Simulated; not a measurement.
# How long does r²SCAN take for MgPd2Sn?

The system is a crystal of composition MgPd2Sn. A relaxation of cell and atoms at the r²SCAN level (4 atoms, 12×12×12 k mesh) finished in 2.1 min, on 1 thread of an Arm Neoverse V1. Every run below took under five minutes.

Starting cell: 4 atoms, space group Fm-3m, edges of 4.602 Å, angles of 60°, 17.23 Å³ per atom. Relaxations of cell and atoms, run with an electronic-structure code. Settings: a 12×12×12 k mesh; no spin polarisation. Each one ran with 1 thread of an Arm Neoverse V1.
- PBE (plane waves to 420 eV with PAW): 43 s; relaxed volume 17.19 Å³/atom, no gap
- r²SCAN (plane waves to 500 eV with PAW): 2.1 min; relaxed volume 16.69 Å³/atom, no gap

No ratio is drawn from the two times, since the runs differ in settings.

The r²SCAN run was launched with `dft run input.yaml --threads 1 --pin off --max-ram 2560MiB --backend cpu --events-out ev --progress --plain --runs-dir out`.

Times are wall-clock times, each measured once on a shared host, where other jobs can slow it. The program was a development build of December 2026, and later builds may differ in speed. The results hold for the settings shown, and need not be converged.
